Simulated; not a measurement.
# Timings for YS: PBE, HSE06 and more

The system is a crystal of composition YS. A run at the HSE06 level (4 atoms, 6×6×4 k mesh) took 63 s, on 2 threads of an Arm Neoverse V2. Every run below took under five minutes.

Cell: 4 atoms, space group P6_3mc, edges of 4.270, 4.270 and 7.280 Å, angles of 90°, 90° and 120°, 28.74 Å³ per atom. Single points with forces, stress, populations and fields on a grid, computed with an electronic-structure code. Settings: no spin polarisation. Each one ran with 2 threads of an Arm Neoverse V2.

| Method | Basis | k mesh | Gap (eV) | Pressure (GPa) | Largest force (eV/Å) | Wall time | Notes |
| --- | --- | --- | --- | --- | --- | --- | --- |
| PBE | PAW, 420 eV | 10×10×6 | none | 0.0 | 0.001 | 51 s | also bands on a path, DOS and Bader charges |
| r²SCAN | PAW, 500 eV | 10×10×6 | none | −0.2 | 0.036 | 19 s |  |
| HSE06 | PAW, 420 eV | 6×6×4 | none | −0.5 | 0.052 | 63 s |  |

No ratio to PBE is drawn for r²SCAN or HSE06, since the runs differ in settings.

The HSE06 run was launched with `dft run input.yaml --threads 2 --pin off --max-ram 2662MiB --backend cpu --events-out ev --progress --plain --runs-dir out`.

Each time is the wall time of a single run on a shared host, where other jobs can slow it. The program was a development build of December 2026, and later builds may differ in speed. The results hold for the settings shown, and need not be converged.
